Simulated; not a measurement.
# What r²SCAN and CCSD(T) cost for Si2NH7F

Si2NH7F (SMILES [NH3+][SiH](F)[SiH3]) has 11 atoms, and is taken here with a charge of +1 and with spin multiplicity 1. A run at the CCSD(T)/def2-SVP level (99 basis functions) needed 3.0 s, on 2 threads of an Intel Xeon 6975P-C (Granite Rapids). Every run below took under ten seconds.

Neighbour distances include: Si–Si 2.35 Å, Si–F 1.61 Å, Si–N 1.92 Å, Si–H 1.48 to 1.49 Å. Single points, run with an electronic-structure code. Hardware for each run: 2 threads of an Intel Xeon 6975P-C (Granite Rapids).

| Method | Basis | Energy (hartree) | Correlation energy (hartree) | Wall time | Notes |
| --- | --- | --- | --- | --- | --- |
| MP2 | def2-TZVPP (244 functions) | −736.48812 | −0.70958 | 2.9 s | 12 frozen orbitals |
| CCSD(T) | def2-SVP (99 functions) | −735.98971 | −0.62178 | 3.0 s | 12 frozen orbitals |

No cost ratio is given, since the runs differ in settings.

Another geometry was used too. Neighbour distances include: Si–Si 2.35 Å, Si–F 1.60 Å, Si–N 1.98 Å, Si–H 1.45 to 1.47 Å. Single point, run with an electronic-structure code. Settings: def2-SVP (99 functions); no search from other starts. r²SCAN-D4 took 0.86 s on 2 threads of an Intel Xeon 6975P-C (Granite Rapids). Result: energy −737.16929 hartree, HOMO–LUMO gap 6.45 eV.

The CCSD(T)/def2-SVP run was launched with `dft run input.yaml --threads 2 --pin off --max-ram 4350MiB --events-out events.jsonl --progress --plain --runs-dir runs`.

Each time is the wall time of a single run on a host shared with other jobs, which makes it rough. The times of the program are those of a development build of December 2026. Unless noted, its times include a search for a lower state from other starts. Results belong to these settings; their convergence is not shown here.
